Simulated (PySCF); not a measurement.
# How long does PBE0 take for C5H9NOSi?

C5H9NOSi (SMILES Cc1ccc([SiH2]N)o1) has 17 atoms, and is taken here as neutral and with spin multiplicity 1. An NMR calculation at the PBE0/pcSseg-1 level (188 basis functions) needed 26 s in PySCF, on 1 thread of an Arm Neoverse V1.

Neighbour distances include: Si–N 1.72 Å, Si–C 1.87 Å, C–O 1.35 to 1.36 Å, C–C 1.37 to 1.49 Å. NMR calculations, run with PySCF 2.14.0 (with in-house routines). Settings: density fitting. Hardware for each run: 1 thread of an Arm Neoverse V1.

| Method | Basis | Mean C shielding (ppm) | Mean H shielding (ppm) | HOMO–LUMO gap (eV) | Wall time | Notes |
| --- | --- | --- | --- | --- | --- | --- |
| LDA | 6-31++G** (202 functions) | 87.0 | 27.82 | 4.24 | 38 s |  |
| PBE0 | pcSseg-1 (188 functions) | 70.5 | 28.26 | 6.28 | 26 s | also field gradients |

No cost ratio is given, since the runs differ in settings.

Each time is the wall time of a single run on a shared host, where other jobs can slow it. Results belong to these settings; their convergence is not shown here.
